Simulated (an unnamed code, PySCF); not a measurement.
What PBE cost for C2H7NO2Si

C2H7NO2Si (SMILES N[SiH]1OCCO1) has 13 atoms, and is taken here as neutral and with spin multiplicity 1.

Neighbour distances include: Si–O 1.68 Å, Si–N 1.70 Å, C–O 1.41 Å, C–C 1.54 Å. NMR calculations, computed with PySCF 2.14.0 (with in-house routines). Settings: pcSseg-1 (144 functions); density fitting.

Method  Mean C shielding (ppm)  Mean H shielding (ppm)  HOMO–LUMO gap (eV)  Wall time  Hardware
KT3     115.3                   28.17                   6.34                19 s       1 thread, Arm Neoverse V1
PBE     111.0                   27.96                   6.41                18 s       1 thread, Arm Neoverse V1
B3LYP   111.4                   28.26                   8.25                11 s       1 thread, Arm Neoverse V1
PBE0    118.2                   28.13                   8.88                12 s       1 thread, Arm Neoverse V2

At the same numerical settings on the same kind of machine, B3LYP took about 0.60 times as long as PBE. A ratio under one can come from fewer iterations or a quieter host. No ratio to PBE is drawn for PBE0, since the runs differ in hardware.

Another geometry was used too. Neighbour distances include: Si–O 1.68 to 1.69 Å, Si–N 1.70 Å, C–O 1.42 Å, C–C 1.54 Å. Single points, run with the unnamed code. Each one ran with 2 threads of an Intel Xeon at 2.7 GHz.

Method   Basis                       Energy (hartree)  Correlation energy (hartree)  Notes
MP2      def2-TZVPP (295 functions)  −574.30183        −1.13332                      10 frozen orbitals
CCSD(T)  def2-SVP (123 functions)    −573.68543        −0.97399                      10 frozen orbitals

Another geometry was used too. Neighbour distances include: Si–O 1.64 to 1.65 Å, Si–N 1.71 Å, C–O 1.39 Å, C–C 1.55 Å. Single point, computed with the unnamed code. Settings: def2-SVP (123 functions); no search from other starts. r²SCAN-D4 result: energy −574.72174 hartree.

The CCSD(T)/def2-SVP run was launched with:
    dft run input.yaml --threads 2 --pin off --max-ram 4350MiB --events-out events.jsonl --progress --plain --runs-dir runs

Times are wall-clock times, each measured once on a shared host, where other jobs can slow it. The unnamed code was a development build of December 2026. Results belong to these settings; their convergence is not shown here.
